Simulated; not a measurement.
# What PBE and HSE06 cost for CaGa15As16

The system is a supercell of composition CaGa15As16 with a charge of −1 per cell. A run at the HSE06 level (32 atoms, 1×1×1 shifted k mesh) needed 3.0 min, on 8 threads of an Arm Neoverse V1, building on an earlier run. Every run below took under five minutes.

Cell: 32 atoms, edges of 9.812 Å, angles of 109.5°, 22.72 Å³ per atom. Single points with forces, computed with an electronic-structure code. Settings: a 1×1×1 shifted k mesh; no spin polarisation. Each run used 8 threads of an Arm Neoverse V1.

| Method | Basis | Gap (eV) | Largest force (eV/Å) | Wall time | Notes |
| --- | --- | --- | --- | --- | --- |
| PBE | PAW (an earlier set), 550 eV | 1.74 | 0.028 | 14 s |  |
| r²SCAN | PAW (an earlier set), 500 eV | 2.11 | 0.153 | 15 s |  |
| HSE06 | PAW (an earlier set), 420 eV | – | 0.160 | 3.0 min | started from an earlier run; also populations and analysis of states |

No ratio to PBE is drawn for r²SCAN or HSE06, since the runs differ in settings. At one k point in this cell, the results of HSE06 may be off.

The HSE06 run was launched with `dft run input.yaml --threads 8 --pin off --max-ram 19783MiB --backend cpu --events-out ev --progress --plain --runs-dir out`.

Each time is the wall time of a single run on a host shared with other jobs, which makes it rough. The times of the program are those of a development build of December 2026. Gaps lie between the cell's highest filled and lowest empty level on the k mesh. The 1×1×1 mesh is coarse, and a denser one would cost more. The results hold for the settings shown, and need not be converged.
